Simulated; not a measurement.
# Timings for CH5BrSi2: HF and r²SCAN

CH5BrSi2 (SMILES C=[SiH][SiH2]Br) has 9 atoms, and is taken here as neutral and with spin multiplicity 1. A run at the r²SCAN-D4/def2-SVP level (107 basis functions) finished in 9.1 s, on 2 threads of an AMD EPYC (Zen 3). Every run below took under ten seconds.

Neighbour distances include: Si–Br 2.26 Å, Si–Si 2.30 Å, Si–C 1.75 Å, Si–H 1.46 to 1.47 Å. Single points, run with an electronic-structure code. Each run used 2 threads of an AMD EPYC (Zen 3).
- r²SCAN-D4 (def2-SVP, 107 functions; no search from other starts): 9.1 s; energy −3193.63009 hartree
- HF (STO-3G, 46 functions): 1.7 s; energy −3156.14637 hartree

No ratio is drawn from the two times, since the runs differ in settings.

The r²SCAN-D4/def2-SVP run was launched with `dft run input.yaml --threads 2 --pin off --max-ram 4350MiB --events-out events.jsonl --progress --plain --runs-dir runs`.

Times are wall-clock times, each measured once on a shared host, where other jobs can slow it. The times of the program are those of a development build of December 2026. Unless noted, its times include a search for a lower state from other starts. Results belong to these settings; their convergence is not shown here.
